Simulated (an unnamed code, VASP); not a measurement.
# Bi3Te2: results and run times by method

The system is a slab of composition Bi3Te2. A relaxation of the atoms at the r²SCAN level (5 atoms, 9×9×1 k mesh) took 3.8 min in the unnamed code, on 1 thread of an Arm Neoverse V2.

Cell: 5 atoms, edges of 4.598, 4.598 and 22.508 Å, angles of 90°, 90° and 120°. Single point with forces, stress and fields on a grid, computed with VASP 6.6.1. Settings: plane waves to 520 eV with PAW (Bi_d, Te); a 9×9×1 k mesh; no spin polarisation; PBE. Result: no gap.

A busy host probably lengthened the run of PBE.

Another structure of this composition, at the start: 5 atoms, edges of 4.573, 4.573 and 22.467 Å, angles of 90°, 90° and 120°. Relaxation of the atoms, run with the unnamed code. Further output: fields on a grid. Settings: plane waves to 500 eV with PAW; a 9×9×1 k mesh; no spin polarisation. r²SCAN took 3.8 min on 1 thread of an Arm Neoverse V2. Result: no gap.

The r²SCAN run was launched with `dft run input.yaml --threads 1 --pin off --max-ram 2560MiB --backend cpu --events-out ev --progress --plain --runs-dir out`.

Times are wall-clock times, each measured once on a shared host, where other jobs can slow it. The times of the unnamed code are those of a development build of December 2026. Results belong to these settings; their convergence is not shown here.
